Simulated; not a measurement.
# How long does CCSD(T) take for GeNHSO3?

GeNHSO3 (SMILES O=NOO.[S+]#[Ge-]) has 7 atoms, and is taken here as neutral and with spin multiplicity 1. A run at the CCSD(T)/def2-SVP level (111 basis functions) took 60 s, on 1 thread of an Intel Xeon at 2.5 GHz (Skylake/Cascade Lake). Every run below took under five minutes.

Neighbour distances: Ge–S 2.01 Å, O–O 1.44 Å, N–O 1.20 to 1.27 Å, O–H 0.98 Å. No bond of normal length joins GeS and NHO3, which come within 3.08 Å. Single points, computed with an electronic-structure code. Settings: def2-SVP (111 functions). Hardware for each run: 1 thread of an Intel Xeon at 2.5 GHz (Skylake/Cascade Lake).

| Method | Energy (hartree) | Correlation energy (hartree) | Wall time | Notes |
| --- | --- | --- | --- | --- |
| PBE-D3(BJ) | −2754.72335 | – | 2.8 s |  |
| B97M-V | −2754.87809 | – | 19 s |  |
| r²SCAN-D4 | −2755.29351 | – | 9.3 s |  |
| HF | −2751.69376 | – | 5.1 s |  |
| B3LYP | −2755.51385 | – | 8.1 s |  |
| HSE06-D4 | −2754.74596 | – | 7.8 s |  |
| ωB97M-V | −2755.24550 | – | 26 s |  |
| B2PLYP | −2754.70186 | – | 13 s | 18 frozen orbitals |
| MP2 | −2752.76078 | −1.06702 | 7.5 s | 18 frozen orbitals |
| RPA@PBE | −2753.20485 | −1.60368 | 11 s | 18 frozen orbitals |
| CCSD(T) | −2752.82130 | −1.12754 | 60 s | 18 frozen orbitals |

At the same numerical settings on the same kind of machine, ωB97M-V took about 9.1 times as long as PBE-D3(BJ), B2PLYP about 4.5 times and MP2 about 2.7 times. No ratio to PBE-D3(BJ) is drawn for r²SCAN-D4, RPA@PBE or CCSD(T), because of different settings or searches for a lower state. MP2 gives 95 % of the correlation energy of CCSD(T).

The CCSD(T) run was launched with `dft run run.yaml --threads 1 --pin off --max-ram 2610MiB --events-out events.jsonl --progress --plain --runs-dir runs`.

Times are wall-clock times, each measured once on a shared host, where other jobs can slow it. The program was a development build of December 2026, and later builds may differ in speed. Unless noted, its times include a search for a lower state from other starts. The results hold for the settings shown, and need not be converged.
